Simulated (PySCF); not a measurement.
# The cost of calculations on C5H10PSi

C5H10PSi (SMILES [CH2-]P1C=C([SiH3])CC1) has 17 atoms, and is taken here with a charge of −1 and with spin multiplicity 1. A run at the M06-2X/ma-def2-SVP level (184 basis functions) took 47 s in PySCF, on 1 thread of an Intel Xeon at 2.7 GHz. Every run below took under a minute.

Neighbour distances include: C–P 1.74 to 1.94 Å, Si–C 1.85 Å, C–C 1.34 to 1.52 Å, Si–H 1.47 to 1.48 Å. Single points, run with PySCF 2.14.0 (with in-house routines). Settings: density fitting. Each run used 1 thread of an Intel Xeon at 2.7 GHz.

| Method | Basis | Energy (hartree) | HOMO–LUMO gap (eV) | Wall time | Notes |
| --- | --- | --- | --- | --- | --- |
| M06-2X | ma-def2-SVP (184 functions) | −826.94727 | 5.70 | 47 s | continuum solvent, tetrahydrofuran |
| TPSSh-D3(BJ) | def2-SV(P) (126 functions) | −827.06183 | 2.64 | 31 s |  |

No cost ratio is given, since the runs differ in settings. The highest filled level lies above zero in at least one run, where the extra charge is then held only by the finite basis.

Times are wall-clock times, each measured once on a shared host, where other jobs can slow it. The results hold for the settings shown, and need not be converged.
